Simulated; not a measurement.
# CH7ClSSi2 at 8 levels of theory: results, times and hardware

CH7ClSSi2 (SMILES C[SiH](S)[SiH2]Cl) has 12 atoms, and is taken here as neutral and with spin multiplicity 1. A run at the CCSD(T)/def2-TZVPP level (297 basis functions) finished in 4.8 min, on 4 threads of an Arm Neoverse V1.

Neighbour distances include: Si–Cl 2.07 Å, Si–S 2.14 Å, Si–Si 2.34 Å, Si–C 1.87 Å. Single points, run with an electronic-structure code. Each run used 4 threads of an Arm Neoverse V1.

| Method | Basis | Energy (hartree) | Correlation energy (hartree) | HOMO–LUMO gap (eV) | Dipole (D) | Wall time | Notes |
| --- | --- | --- | --- | --- | --- | --- | --- |
| PBE-D4 | def2-TZVPP (297 functions) | −1479.13735 | – | 4.55 | 1.62 | 3.8 s | also forces |
| r²SCAN-D4 | def2-TZVPP (297 functions) | −1479.71738 | – | 5.10 | 1.69 | 8.0 s | also forces |
| PBE0-D4 | def2-TZVPP (297 functions) | −1479.27586 | – | 6.56 | – | 6.0 s |  |
| ωB97M-V | def2-TZVPP (297 functions) | −1479.72815 | – | 10.45 | 1.70 | 19 s | also forces |
| ωB97X-V | def2-TZVPP (297 functions) | −1479.62059 | – | 10.90 | – | 13 s |  |
| B2PLYP | def2-TZVPP (297 functions) | −1479.30576 | – | – | – | 9.0 s | 21 frozen orbitals |
| MP2 | def2-QZVPP (547 functions) | −1477.89889 | −0.85795 | – | – | 35 s | 21 frozen orbitals |
| CCSD(T) | def2-TZVPP (297 functions) | −1477.90225 | −0.90503 | – | – | 4.8 min | 21 frozen orbitals |

At the same numerical settings on the same kind of machine, r²SCAN-D4/def2-TZVPP took about 2.1 times as long as PBE-D4/def2-TZVPP, and ωB97M-V/def2-TZVPP about 5.1 times. No ratio to PBE-D4/def2-TZVPP is drawn for the other higher levels, since the runs differ in settings.

The CCSD(T)/def2-TZVPP run was launched with `dft run in.yaml --threads 4 --pin off --events-out ev --progress --plain --max-ram 10444MiB`.

Each time is the wall time of a single run on a host shared with other jobs, which makes it rough. The program was a development build of December 2026, and later builds may differ in speed. Unless noted, its times include a search for a lower state from other starts. Results belong to these settings; their convergence is not shown here.
